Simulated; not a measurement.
# Li2BeSnSe4: results and run times by method

The system is a crystal of composition Li2BeSnSe4. A run at the r²SCAN level (8 atoms, 6×6×6 k mesh) needed 24 s, on 2 threads of an Arm Neoverse V2.

Cell: 8 atoms, space group I-42m, edges of 7.176 Å, angles of 135°, 135° and 65.5°, 22.74 Å³ per atom. Single points with forces and stress, run with an electronic-structure code. Settings: a 6×6×6 k mesh; no spin polarisation. Each one ran with 2 threads of an Arm Neoverse V2.
- PBE (plane waves to 420 eV with PAW; also bands on a path): 14 s; gap 0.99 eV, pressure 1.2 GPa, largest force 0.233 eV/Å
- r²SCAN (plane waves to 500 eV with PAW): 24 s; gap 1.36 eV, pressure 0.0 GPa, largest force 0.000 eV/Å

No ratio is drawn from the two times, since the runs differ in settings.

Starting cell: 8 atoms, space group I-42m, edges of 7.132 Å, angles of 135.1°, 135.1° and 65.4°, 22.28 Å³ per atom. Relaxation of cell and atoms, run with an electronic-structure code. Settings: plane waves to 500 eV with PAW; a 6×6×6 k mesh; no spin polarisation. r²SCAN+rVV10 took 87 s on 4 threads of an Arm Neoverse V1. Result: relaxed volume 22.39 Å³/atom, gap 1.37 eV.

The r²SCAN run was launched with `dft run input.yaml --threads 2 --pin off --max-ram 3686MiB --backend cpu --events-out ev --progress --plain --runs-dir out`.

Each time is the wall time of a single run on a shared host, where other jobs can slow it. The program was a development build of December 2026, and later builds may differ in speed. Gaps are read on the k mesh, which can miss the band edges. Results belong to these settings; their convergence is not shown here.
